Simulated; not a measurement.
# C2H7AlFIn at 2 levels of theory: results, times and hardware

C2H7AlFIn has 12 atoms, and is taken here as neutral and with spin multiplicity 1. A run at the r²SCAN-D4/def2-SVP level (121 basis functions) finished in 5.4 s, on 2 threads of an Intel Xeon at 2.5 GHz (Skylake/Cascade Lake). Every run below took under ten seconds.

Neighbour distances include: In–Al 2.82 Å, Al–F 1.66 Å, Al–C 2.06 Å, Al–H 1.67 Å. Single points, computed with an electronic-structure code. Each one ran with 2 threads of an Intel Xeon at 2.5 GHz (Skylake/Cascade Lake).

| Method | Basis | Energy (hartree) | Wall time | Notes |
| --- | --- | --- | --- | --- |
| r²SCAN-D4 | def2-SVP (121 functions) | −612.65605 | 5.4 s | no search from other starts; core potential |
| HF | STO-3G (58 functions) | −6098.80172 | 2.2 s |  |

No cost ratio is given, since the runs differ in settings.

The r²SCAN-D4/def2-SVP run was launched with `dft run input.yaml --threads 2 --pin off --max-ram 4350MiB --events-out events.jsonl --progress --plain --runs-dir runs`.

Times are wall-clock times, each measured once on a shared host, where other jobs can slow it. The times of the program are those of a development build of December 2026. Unless noted, its times include a search for a lower state from other starts. Results belong to these settings; their convergence is not shown here.
